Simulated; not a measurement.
# Timings for C4H12N2: r²SCAN, CCSD(T) and more

C4H12N2 (SMILES CCCC(N)N) has 18 atoms, and is taken here as neutral and with spin multiplicity 1. A run at the CCSD(T)/def2-SVP level (144 basis functions) finished in 1.9 min, on 2 threads of an AMD EPYC (Zen 3). Every run below took under five minutes.

Neighbour distances: C–N 1.46 to 1.48 Å, C–C 1.53 to 1.54 Å, N–H 1.02 Å, C–H 1.10 Å. Single points, computed with an electronic-structure code. Each run used 2 threads of an AMD EPYC (Zen 3).

| Method | Basis | Energy (hartree) | Correlation energy (hartree) | Wall time | Notes |
| --- | --- | --- | --- | --- | --- |
| MP2 | def2-TZVPP (354 functions) | −268.59612 | −1.13757 | 38 s | 6 frozen orbitals |
| CCSD(T) | def2-SVP (144 functions) | −268.18508 | −1.02690 | 1.9 min | 6 frozen orbitals |

No ratio is drawn from the two times, since the runs differ in settings.

Another geometry was used too. Neighbour distances: C–N 1.45 to 1.46 Å, C–C 1.52 to 1.54 Å, N–H 1.01 to 1.02 Å, C–H 1.09 to 1.10 Å. Single point, computed with an electronic-structure code. Settings: def2-SVP (144 functions); no search from other starts. r²SCAN-D4 took 8.2 s on 2 threads of an AMD EPYC (Zen 3). Result: energy −268.78848 hartree.

The CCSD(T)/def2-SVP run was launched with `dft run input.yaml --threads 2 --pin off --max-ram 4350MiB --events-out events.jsonl --progress --plain --runs-dir runs`.

Times are wall-clock times, each measured once on a shared host, where other jobs can slow it. The times of the program are those of a development build of December 2026. Unless noted, its times include a search for a lower state from other starts. The results hold for the settings shown, and need not be converged.
